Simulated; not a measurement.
The cost of calculations on CH4BBrO2

CH4BBrO2 (SMILES COB(O)Br) has 9 atoms, and is taken here as neutral and with spin multiplicity 1. A run at the CCSD(T)/def2-TZVPP level (228 basis functions) took 2.9 min, on 4 threads of an Arm Neoverse V1. Every run below took under five minutes.

Neighbour distances include: B–Br 1.96 Å, C–O 1.41 Å, B–O 1.34 to 1.35 Å, O–H 0.96 Å. Single points, run with an electronic-structure code. Each run used 4 threads of an Arm Neoverse V1.

Method     Basis                       Energy (hartree)  Correlation energy (hartree)  HOMO–LUMO gap (eV)  Dipole (D)  Wall time  Notes
LDA        def2-TZVPP (228 functions)  −2784.91277       –                             6.79                –           1.2 s
revPBE-D4  def2-TZVPP (228 functions)  −2789.92062       –                             6.94                –           2.0 s
B97M-V     def2-TZVPP (228 functions)  −2789.69952       –                             7.73                –           9.5 s
r²SCAN-D4  def2-TZVPP (228 functions)  −2790.06916       –                             7.62                0.69        4.9 s      also forces
HSE06-D4   def2-TZVPP (228 functions)  −2789.65306       –                             8.46                –           3.1 s
LC-ωPBE    def2-TZVPP (228 functions)  −2789.70678       –                             14.06               –           2.5 s
PBE0-D4    def2-TZVPP (228 functions)  −2789.65966       –                             9.23                –           2.7 s
B2PLYP     def2-TZVPP (228 functions)  −2789.65636       –                             –                   –           5.0 s      13 frozen orbitals
MP2        def2-QZVPP (437 functions)  −2788.71151       −1.39289                      –                   –           20 s       13 frozen orbitals
RPA@PBE    def2-TZVPP (228 functions)  −2788.77351       −1.57382                      –                   –           4.6 s      13 frozen orbitals
CCSD(T)    def2-TZVPP (228 functions)  −2788.33791       −1.07882                      –                   –           2.9 min    13 frozen orbitals

At the same numerical settings on the same kind of machine, B2PLYP/def2-TZVPP took about 4.1 times as long as LDA/def2-TZVPP, RPA@PBE/def2-TZVPP about 3.8 times and CCSD(T)/def2-TZVPP about 140 times. No ratio to LDA/def2-TZVPP is drawn for r²SCAN-D4/def2-TZVPP or MP2/def2-QZVPP, since the runs differ in settings.

Another geometry was used too. Neighbour distances include: B–Br 1.94 Å, C–O 1.41 Å, B–O 1.35 Å, O–H 0.96 Å. Single points, run with an electronic-structure code.

Method   Basis                       Energy (hartree)  Correlation energy (hartree)  HOMO–LUMO gap (eV)  Dipole (D)  Wall time  Hardware                                            Notes
PBE-D4   def2-TZVPP (228 functions)  −2789.55842       –                             6.79                2.57        3.4 s      2 threads, AMD EPYC 7R13 (Zen 3)                    also forces
MP2      def2-QZVPP (437 functions)  −2788.71062       −1.39281                      –                   –           9.0 s      1 × NVIDIA H100 + 2 threads, AMD EPYC 7R13 (Zen 3)  13 frozen orbitals
CCSD(T)  def2-TZVPP (228 functions)  −2788.33719       −1.07889                      –                   –           12 s       1 × NVIDIA H100 + 2 threads, AMD EPYC 7R13 (Zen 3)  13 frozen orbitals

No ratio to PBE-D4/def2-TZVPP is drawn for MP2/def2-QZVPP or CCSD(T)/def2-TZVPP, since the runs differ in hardware and settings.

Neighbour distances at the start include: B–Br 1.90 Å, C–O 1.41 Å, B–O 1.33 to 1.34 Å, O–H 0.96 Å. Geometry optimisation, computed with an electronic-structure code. Settings: def2-TZVP (196 functions). PBE0-D4 took 19 s on one NVIDIA H100 GPU and 2 threads of an AMD EPYC 7R13 (Zen 3). Result: energy −2789.65637 hartree, dipole 2.66 D.

The CCSD(T)/def2-TZVPP (CPU) run was launched with:
    dft run in.yaml --threads 4 --pin off --events-out ev --progress --plain --max-ram 10444MiB

Times are wall-clock times, each measured once on a shared host, where other jobs can slow it. Other jobs may have used the GPU too. The times of the program are those of a development build of December 2026. Unless noted, its times include a search for a lower state from other starts. Results belong to these settings; their convergence is not shown here.
